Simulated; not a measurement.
# What r²SCAN and PBE0 cost for C4H4BrNOS

C4H4BrNOS (SMILES COc1nc(Br)cs1) has 12 atoms, and is taken here as neutral and with spin multiplicity 3, which need not be its ground state. A run at the PBE0/def2-SVPD level (223 basis functions) finished in 69 s, on 2 threads of an AMD EPYC (Zen 3). Every run below took under five minutes.

Neighbour distances include: C–Br 1.87 Å, C–S 1.73 to 1.74 Å, C–O 1.32 to 1.42 Å, C–N 1.30 to 1.36 Å. Single point, computed with an electronic-structure code. Settings: def2-SVPD (223 functions); unrestricted. PBE0 took 69 s on 2 threads of an AMD EPYC (Zen 3). Result: energy −3255.63018 hartree.

Another geometry was used too. Neighbour distances include: C–Br 1.87 Å, C–S 1.73 to 1.76 Å, C–O 1.32 to 1.42 Å, C–N 1.28 to 1.36 Å. Single point, run with an electronic-structure code. Settings: def2-SVP (154 functions); unrestricted; no search from other starts. r²SCAN-D4 took 23 s on 2 threads of an AMD EPYC (Zen 3). Result: energy −3256.17439 hartree.

The PBE0/def2-SVPD run was launched with `dft run input.yaml --threads 2 --pin off --max-ram 5220MiB --events-out events.jsonl --progress --plain --runs-dir runs`.

Times are wall-clock times, each measured once on a shared host, where other jobs can slow it. The times of the program are those of a development build of December 2026. Unless noted, its times include a search for a lower state from other starts. Results belong to these settings; their convergence is not shown here.
